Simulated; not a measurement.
How long does full CI take for GaB?

GaB has 2 atoms, and is taken here with a charge of +1 and with spin multiplicity 2. A run at the full CI/aug-cc-pVDZ level (59 basis functions) needed 38 s, on 1 thread of an AMD EPYC 7B13 (Zen 3). Every run below took under a minute.

No bond of normal length joins B and Ga, which come within 2.77 Å. Single points, computed with an electronic-structure code. Hardware for each run: 1 thread of an AMD EPYC 7B13 (Zen 3).

Method    Basis                       Energy (hartree)  Correlation energy (hartree)  Wall time  Notes
LDA       aug-cc-pVDZ (59 functions)  −1945.90743       –                             1.4 s      unrestricted
PBE       aug-cc-pVDZ (59 functions)  −1948.90832       –                             2.8 s      unrestricted
r²SCAN    aug-cc-pVDZ (59 functions)  −1949.20141       –                             13 s       unrestricted
HF        aug-cc-pVDZ (59 functions)  −1947.53899       –                             2.1 s      unrestricted
B3LYP     aug-cc-pVDZ (59 functions)  −1949.30215       –                             2.2 s      unrestricted
PBE0      aug-cc-pVDZ (59 functions)  −1948.95138       –                             2.0 s      unrestricted
ωB97M-V   aug-cc-pVDZ (59 functions)  −1949.13666       –                             7.0 s      unrestricted
B2PLYP    aug-cc-pVDZ (59 functions)  −1948.80791       –                             3.2 s      15 frozen orbitals; unrestricted
RPA@PBE   aug-cc-pVDZ (59 functions)  −1947.69753       −0.17928                      6.0 s      15 frozen orbitals; unrestricted
CCSD(T)   aug-cc-pVDZ (59 functions)  −1947.63999       −0.10100                      6.0 s      15 frozen orbitals; unrestricted
CCSDT     cc-pVDZ (41 functions)      −1947.63810       −0.10058                      9.0 s      15 frozen orbitals; unrestricted; also forces
CCSDT(Q)  aug-cc-pVDZ (59 functions)  −1947.64079       −0.10180                      17 s       15 frozen orbitals; unrestricted
full CI   aug-cc-pVDZ (59 functions)  −1947.64076       –                             38 s       15 frozen orbitals; restricted open-shell

No ratio to PBE/aug-cc-pVDZ is drawn for the higher levels, because of different settings or searches for a lower state. CCSDT(Q)/aug-cc-pVDZ lies 0.80 millihartree below CCSD(T)/aug-cc-pVDZ.

The full CI/aug-cc-pVDZ run was launched with:
    dft run in.yaml --threads 1 --pin off --events-out ev --progress --plain --max-ram 2393MiB

Times are wall-clock times, each measured once on a host shared with other jobs, which makes it rough. The times of the program are those of a development build of December 2026. Unless noted, its times include a search for a lower state from other starts. The results hold for the settings shown, and need not be converged.
